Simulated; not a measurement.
# C2H8AlBrGe at 3 levels of theory: results, times and hardware

C2H8AlBrGe (SMILES [CH3][Al-]1([GeH3])[CH2][Br+]1) has 13 atoms, and is taken here as neutral and with spin multiplicity 1. A run at the CCSD(T)/def2-SVP level (150 basis functions) needed 1.7 min, on 2 threads of an Intel Xeon at 2.5 GHz (Skylake/Cascade Lake). Every run below took under five minutes.

Neighbour distances include: Al–Br 2.64 Å, Al–Ge 2.46 Å, C–Br 2.04 Å, Al–C 1.95 to 1.98 Å. Single points, computed with an electronic-structure code. Each one ran with 2 threads of an Intel Xeon at 2.5 GHz (Skylake/Cascade Lake).
- MP2 (def2-TZVPP, 312 functions; 25 frozen orbitals): 39 s; energy −4971.10879 hartree, correlation energy −0.96540 hartree
- CCSD(T) (def2-SVP, 150 functions; 25 frozen orbitals): 1.7 min; energy −4970.28146 hartree, correlation energy −0.89190 hartree

No ratio is drawn from the two times, since the runs differ in settings.

Another geometry was used too. Neighbour distances include: Al–Br 2.54 Å, Al–Ge 2.43 Å, C–Br 2.02 Å, Al–C 1.98 to 2.02 Å. Single point, run with an electronic-structure code. Settings: def2-SVP (150 functions); no search from other starts. r²SCAN-D4 took 6.6 s on 2 threads of an Intel Xeon at 2.5 GHz (Skylake/Cascade Lake). Result: energy −4973.82364 hartree, HOMO–LUMO gap 5.00 eV.

The CCSD(T)/def2-SVP run was launched with `dft run input.yaml --threads 2 --pin off --max-ram 5220MiB --events-out events.jsonl --progress --plain --runs-dir runs`.

Each time is the wall time of a single run on a host shared with other jobs, which makes it rough. The program was a development build of December 2026, and later builds may differ in speed. Unless noted, its times include a search for a lower state from other starts. The results hold for the settings shown, and need not be converged.
